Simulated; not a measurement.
# How long does CCSD(T) take for C8H14OSn?

C8H14OSn has 24 atoms, and is taken here as neutral and with spin multiplicity 1. A run at the CCSD(T)/def2-TZVP level (413 basis functions) needed 57 s, on one NVIDIA H100 GPU and 2 threads of an AMD EPYC 7R13 (Zen 3), building on an earlier run.

Neighbour distances include: Sn–O 2.01 Å, Sn–C 2.13 to 2.15 Å, C–O 1.41 Å, C–C 1.34 to 1.52 Å. Single points, computed with an electronic-structure code. Settings: no search from other starts. Each run used one NVIDIA H100 GPU and 2 threads of an AMD EPYC 7R13 (Zen 3).

| Method | Basis | Energy (hartree) | Correlation energy (hartree) | HOMO–LUMO gap (eV) | Dipole (D) | Wall time | Notes |
| --- | --- | --- | --- | --- | --- | --- | --- |
| LDA | def2-TZVP (413 functions) | −599.02603 | – | 3.58 | – | 2.6 s | density fitting; core potential; started from an earlier run |
| PBE-D4 | def2-TZVP (413 functions) | −602.36689 | – | 3.72 | 1.87 | 3.6 s | density fitting; core potential; started from an earlier run; also forces |
| B97M-V | def2-TZVP (413 functions) | −602.84793 | – | 4.38 | – | 4.2 s | density fitting; core potential; started from an earlier run |
| r²SCAN-D4 | def2-TZVP (413 functions) | −602.71515 | – | 4.20 | 1.93 | 3.9 s | density fitting; core potential; started from an earlier run; also forces |
| HF | STO-3G (86 functions) | −6344.45239 | – | 15.33 | – | 3.4 s |  |
| PBE0-D4 | def2-TZVP (413 functions) | −602.41255 | – | 6.16 | – | 3.7 s | density fitting; core potential; started from an earlier run |
| B2PLYP | def2-TZVP (413 functions) | −602.30251 | – | – | – | 2.9 s | 13 frozen orbitals; density fitting; core potential; started from an earlier run |
| RPA@PBE | def2-TZVP (413 functions) | −602.20392 | −2.94542 | – | – | 6.0 s | 13 frozen orbitals; core potential; started from an earlier run |
| CCSD(T) | def2-TZVP (413 functions) | −601.37382 | −2.00306 | – | – | 57 s | 13 frozen orbitals; core potential; started from an earlier run |

No ratio to PBE-D4/def2-TZVP is drawn for the higher levels, because of different settings or a start from an earlier run.

The CCSD(T)/def2-TZVP run was launched with `dft run in.yaml --threads 2 --pin off --events-out ev --progress --plain --max-ram 32768MiB --backend cuda --devices 0, --max-vram 18GiB`.

Times are wall-clock times, each measured once on a host shared with other jobs, which makes it rough. Other jobs may have used the GPU too. The program was a development build of December 2026, and later builds may differ in speed. The results hold for the settings shown, and need not be converged.
